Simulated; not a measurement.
# What PBE and CCSD(T) cost for SiHIF

SiHIF (SMILES F[SiH-]I) has 4 atoms, and is taken here with a charge of −1 and with spin multiplicity 1. A run at the CCSD(T)/def2-TZVPPD level (164 basis functions) finished in 51 s, on 2 threads of an Arm Neoverse V1. Every run below took under a minute.

Neighbour distances: Si–I 2.70 Å, Si–F 1.67 Å, Si–H 1.55 Å. Single points, run with an electronic-structure code. Settings: def2-TZVPPD (164 functions); core potential. Each run used 2 threads of an Arm Neoverse V1.

| Method | Energy (hartree) | Correlation energy (hartree) | HOMO–LUMO gap (eV) | Wall time | Notes |
| --- | --- | --- | --- | --- | --- |
| PBE-D4 | −687.58425 | – | – | 1.8 s |  |
| r²SCAN-D4 | −687.88325 | – | – | 3.7 s |  |
| B3LYP-D4 | −687.96247 | – | – | 2.9 s |  |
| PBE0-D4 | −687.63351 | – | 4.23 | 2.4 s |  |
| ωB97M-V | −687.77601 | – | – | 9.0 s |  |
| CCSD(T) | −686.67162 | −0.88558 | – | 51 s | 10 frozen orbitals |

At the same numerical settings on the same kind of machine, r²SCAN-D4 took about 2.0 times as long as PBE-D4, ωB97M-V about 5.0 times and CCSD(T) about 28 times.

The CCSD(T) run was launched with `dft run in.yaml --threads 2 --pin off --events-out ev --progress --plain --max-ram 4352MiB`.

Times are wall-clock times, each measured once on a host shared with other jobs, which makes it rough. The times of the program are those of a development build of December 2026. Unless noted, its times include a search for a lower state from other starts. The results hold for the settings shown, and need not be converged.
